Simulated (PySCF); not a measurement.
# What revPBE and ωB97X cost for TmH3S3

TmH3S3 has 7 atoms, and is taken here with a charge of −1 and with spin multiplicity 1. A run at the ωB97X level (100 basis functions) took 14 s in PySCF, on 2 threads of an Arm Neoverse V1, building on an earlier run.

Neighbour distances: Tm–S 2.79 Å, S–H 1.35 Å. Single points with forces, run with PySCF 2.14.0. Settings: Tm lcecp-0-SVP with ECP59, S def2-SVP, H def2-SVP (100 functions); density fitting; 13 f electrons in the core, outside the multiplicity; started from an earlier run. Each run used 2 threads of an Arm Neoverse V1.
- revPBE: 8.4 s; energy −1228.51240 hartree, HOMO–LUMO gap 3.37 eV
- ωB97X: 14 s; energy −1228.71733 hartree, HOMO–LUMO gap 8.80 eV

No ratio is drawn from the two times, because of a start from an earlier run.

The ωB97X run was launched with `OMP_NUM_THREADS=2 python run.py`.

Times are wall-clock times, each measured once on a shared host, where other jobs can slow it. The results hold for the settings shown, and need not be converged.
